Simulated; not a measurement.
# The cost of calculations on VRu

The system is a crystal of composition VRu. A run at the r²SCAN level (4 atoms, 12×12×6 k mesh) finished in 7.5 s, on 1 thread of an AMD EPYC 9R45 (Zen 5). Every run below took under a minute.

Cell: 4 atoms, space group P4/nmm, edges of 2.957, 2.957 and 6.253 Å, angles of 90°, 13.67 Å³ per atom. Single points with forces and stress, computed with an electronic-structure code. Settings: a 12×12×6 k mesh; no spin polarisation. Each run used 1 thread of an AMD EPYC 9R45 (Zen 5).

| Method | Basis | Gap (eV) | Pressure (GPa) | Largest force (eV/Å) | Wall time | Notes |
| --- | --- | --- | --- | --- | --- | --- |
| PBE | PAW, 420 eV | none | 0.0 | 0.000 | 27 s | also bands on a path, DOS, Bader charges, populations and fields on a grid |
| r²SCAN | PAW, 500 eV | none | −4.7 | 0.192 | 7.5 s |  |

No cost ratio is given, since the runs differ in settings.

The r²SCAN run was launched with `dft run input.yaml --threads 1 --pin off --max-ram 2560MiB --backend cpu --events-out ev --progress --plain --runs-dir out`.

Each time is the wall time of a single run on a shared host, where other jobs can slow it. The program was a development build of December 2026, and later builds may differ in speed. Results belong to these settings; their convergence is not shown here.
